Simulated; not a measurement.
Si30Sb2: results and run times by method

The system is a supercell of composition Si30Sb2. A run at the HSE06 level (32 atoms, 1×1×1 shifted k mesh) finished in 26 s, on 8 threads of an Intel Xeon 6975P-C (Granite Rapids), building on an earlier run.

Cell: 32 atoms, edges of 9.474 Å, angles of 109.5°, 20.46 Å³ per atom. Single points with forces, computed with an electronic-structure code. Settings: a 1×1×1 shifted k mesh; spin-polarised; total moment held. Each one ran with 8 threads of an Intel Xeon 6975P-C (Granite Rapids).

Method  Basis                         Gap (eV)  Largest force (eV/Å)  Net moment (μB)  Wall time  Notes
PBE     PAW (an earlier set), 550 eV  0.05      0.007                 2.00             4.1 s
r²SCAN  PAW (an earlier set), 500 eV  0.15      0.116                 2.00             6.5 s
HSE06   PAW (an earlier set), 420 eV  –         0.135                 –                26 s       started from an earlier run; also populations, field gradients and analysis of states

No ratio to PBE is drawn for r²SCAN or HSE06, since the runs differ in settings. At one k point in this cell, the results of HSE06 may be off.

The HSE06 run was launched with:
    dft run input.yaml --threads 8 --pin off --max-ram 18841MiB --backend cpu --events-out ev --progress --plain --runs-dir out

Times are wall-clock times, each measured once on a shared host, where other jobs can slow it. The program was a development build of December 2026, and later builds may differ in speed. With spin, its times can include a search for a lower state. Gaps lie between the cell's highest filled and lowest empty level on the k mesh. The 1×1×1 mesh is coarse, and a denser one would cost more. Results belong to these settings; their convergence is not shown here.
